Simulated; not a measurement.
# What HF and r²SCAN cost for C5H8F2S

C5H8F2S (SMILES CCSC(C)=C(F)F) has 16 atoms, and is taken here as neutral and with spin multiplicity 1. A run at the r²SCAN-D4/def2-SVP level (156 basis functions) took 2.4 s, on 4 threads of an Arm Neoverse V1. Every run below took under ten seconds.

Neighbour distances: C–S 1.77 to 1.83 Å, C–F 1.33 to 1.34 Å, C–C 1.33 to 1.52 Å, C–H 1.09 Å. Single points, run with an electronic-structure code. Each one ran with 4 threads of an Arm Neoverse V1.
- r²SCAN-D4 (def2-SVP, 156 functions; no search from other starts): 2.4 s; energy −792.54903 hartree
- HF (STO-3G, 52 functions): 0.22 s; energy −780.92342 hartree

No cost ratio is given, since the runs differ in settings.

The r²SCAN-D4/def2-SVP run was launched with `dft run input.yaml --threads 4 --pin off --max-ram 7830MiB --events-out events.jsonl --progress --plain --runs-dir runs`.

Each time is the wall time of a single run on a host shared with other jobs, which makes it rough. The program was a development build of December 2026, and later builds may differ in speed. Unless noted, its times include a search for a lower state from other starts. Results belong to these settings; their convergence is not shown here.
